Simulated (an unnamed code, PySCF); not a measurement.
# What r²SCAN cost for C4H4BrN3

C4H4BrN3 (SMILES Cc1ncnnc1Br) has 12 atoms, and is taken here as neutral and with spin multiplicity 1. An NMR calculation at the PBE0/pcSseg-1 level (180 basis functions) finished in PySCF, on 1 thread of an Intel Xeon Platinum 8259CL (Cascade Lake).

Neighbour distances include: C–Br 1.89 Å, N–N 1.30 Å, C–N 1.31 to 1.33 Å, C–C 1.41 to 1.48 Å. Single points, run with the unnamed code. Hardware for each run: 4 threads of an Arm Neoverse V1.

| Method | Basis | Energy (hartree) | Wall time | Notes |
| --- | --- | --- | --- | --- |
| r²SCAN-D4 | def2-SVP (150 functions) | −2892.46667 | 2.6 s | no search from other starts |
| HF | STO-3G (57 functions) | −2857.77902 | 0.28 s |  |

No ratio is drawn from the two times, since the runs differ in settings.

Neighbour distances include: C–Br 1.89 Å, N–N 1.30 Å, C–N 1.31 to 1.33 Å, C–C 1.41 to 1.48 Å. NMR calculation with field gradients and fields on a grid, computed with PySCF 2.14.0 (with in-house routines). Settings: pcSseg-1 (180 functions); density fitting. Result: mean C shielding 54.5 ppm, mean H shielding 27.20 ppm, HOMO–LUMO gap 5.02 eV.

The r²SCAN-D4/def2-SVP run was launched with `dft run input.yaml --threads 4 --pin off --max-ram 7830MiB --events-out events.jsonl --progress --plain --runs-dir runs`.

Times are wall-clock times, each measured once on a shared host, where other jobs can slow it. The unnamed code was a development build of December 2026, and later builds may differ in speed. Unless noted, its times include a search for a lower state from other starts. Results belong to these settings; their convergence is not shown here.
